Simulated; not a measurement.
# The cost of calculations on CH5N3Zn

CH5N3Zn has 10 atoms, and is taken here as neutral and with spin multiplicity 1. A run at the CCSD(T)/def2-TZVPP level (258 basis functions) finished in 78 s, on 4 threads of an Intel Xeon 6975P-C (Granite Rapids).

Neighbour distances include: Zn–N 1.89 to 1.92 Å, Zn–C 2.32 Å, C–N 1.45 to 1.49 Å, N–H 1.01 to 1.02 Å. Single points, computed with an electronic-structure code. Each run used 4 threads of an Intel Xeon 6975P-C (Granite Rapids).

| Method | Basis | Energy (hartree) | Correlation energy (hartree) | HOMO–LUMO gap (eV) | Dipole (D) | Wall time | Notes |
| --- | --- | --- | --- | --- | --- | --- | --- |
| LDA | def2-TZVPP (258 functions) | −1980.19946 | – | 1.31 | – | 1.4 s |  |
| BLYP-D4 | def2-TZVPP (258 functions) | −1984.81823 | – | 1.26 | – | 2.0 s |  |
| B97M-V | def2-TZVPP (258 functions) | −1984.39612 | – | 1.48 | – | 5.5 s |  |
| r²SCAN-D4 | def2-TZVPP (258 functions) | −1984.65523 | – | 1.61 | 2.71 | 2.9 s | also forces |
| BHLYP-D4 | def2-TZVPP (258 functions) | −1984.61213 | – | 4.92 | – | 2.3 s |  |
| HSE06-D4 | def2-TZVPP (258 functions) | −1984.28838 | – | 2.40 | – | 2.5 s |  |
| PBE0-D4 | def2-TZVPP (258 functions) | −1984.30047 | – | 3.17 | – | 2.1 s |  |
| PBE-QIDH | def2-TZVPP (258 functions) | −1984.01730 | – | – | – | 5.5 s | 13 frozen orbitals |
| MP2 | def2-QZVPP (478 functions) | −1983.37996 | −1.41176 | – | – | 21 s | 13 frozen orbitals |
| RPA@PBE | def2-TZVPP (258 functions) | −1983.73641 | −1.90952 | – | – | 5.5 s | 13 frozen orbitals |
| CCSD(T) | def2-TZVPP (258 functions) | −1983.25728 | −1.34157 | – | – | 78 s | 13 frozen orbitals |

At the same numerical settings on the same kind of machine, PBE-QIDH/def2-TZVPP took about 3.8 times as long as LDA/def2-TZVPP, RPA@PBE/def2-TZVPP about 3.8 times and CCSD(T)/def2-TZVPP about 53 times. No ratio to LDA/def2-TZVPP is drawn for r²SCAN-D4/def2-TZVPP or MP2/def2-QZVPP, since the runs differ in settings.

The CCSD(T)/def2-TZVPP run was launched with `dft run in.yaml --threads 4 --pin off --events-out ev --progress --plain --max-ram 10444MiB`.

Times are wall-clock times, each measured once on a host shared with other jobs, which makes it rough. The times of the program are those of a development build of December 2026. Unless noted, its times include a search for a lower state from other starts. Results belong to these settings; their convergence is not shown here.
